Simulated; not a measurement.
# What PBEsol and r²SCAN cost for HgPbO3

The system is a crystal of composition HgPbO3. A relaxation of cell and atoms at the r²SCAN+rVV10 level (10 atoms, 6×6×6 k mesh) needed 29 s, on 4 threads of an Arm Neoverse V1.

Starting cell: 10 atoms, space group Pm-3m, edges of 5.922 Å, angles of 60°, 14.68 Å³ per atom. Relaxation of cell and atoms, run with an electronic-structure code. Settings: plane waves to 500 eV with PAW; a 6×6×6 k mesh; no spin polarisation. r²SCAN+rVV10 took 29 s on 4 threads of an Arm Neoverse V1. Result: relaxed volume 14.49 Å³/atom, no gap.

Starting cell: 10 atoms, space group Fm-3m, edges of 6.337 Å, angles of 60°, 17.99 Å³ per atom. Relaxation of cell and atoms, run with an electronic-structure code. Further output: fields on a grid. Settings: plane waves to 420 eV with PAW; a 4×4×4 k mesh; no spin polarisation. PBEsol took 16 s on 4 threads of an Arm Neoverse V1. Result: relaxed volume 14.68 Å³/atom, no gap.

The r²SCAN+rVV10 run was launched with `dft run input.yaml --threads 4 --pin off --max-ram 4608MiB --backend cpu --events-out ev --progress --plain --runs-dir out`.

Each time is the wall time of a single run on a shared host, where other jobs can slow it. The program was a development build of December 2026, and later builds may differ in speed. Results belong to these settings; their convergence is not shown here.
